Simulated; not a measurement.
# CH2Cl3In: results and run times by method

CH2Cl3In (SMILES Cl[CH]1[Cl+][In-2]1[ClH+]) has 7 atoms, and is taken here as neutral and with spin multiplicity 1. A run at the r²SCAN-D4/def2-SVP level (104 basis functions) needed 1.1 s, on 2 threads of an Intel Xeon 6975P-C (Granite Rapids). Every run below took under ten seconds.

Neighbour distances include: In–Cl 2.76 to 2.80 Å, In–C 2.51 Å, C–Cl 1.80 to 1.82 Å, Cl–H 1.31 Å. Single points, computed with an electronic-structure code. Each run used 2 threads of an Intel Xeon 6975P-C (Granite Rapids).
- r²SCAN-D4 (def2-SVP, 104 functions; no search from other starts; core potential): 1.1 s; energy −1609.54231 hartree, HOMO–LUMO gap 4.02 eV
- HF (STO-3G, 61 functions): 0.40 s; energy −7085.12401 hartree

No ratio is drawn from the two times, since the runs differ in settings.

The r²SCAN-D4/def2-SVP run was launched with `dft run input.yaml --threads 2 --pin off --max-ram 4350MiB --events-out events.jsonl --progress --plain --runs-dir runs`.

Times are wall-clock times, each measured once on a host shared with other jobs, which makes it rough. The program was a development build of December 2026, and later builds may differ in speed. Unless noted, its times include a search for a lower state from other starts. The results hold for the settings shown, and need not be converged.
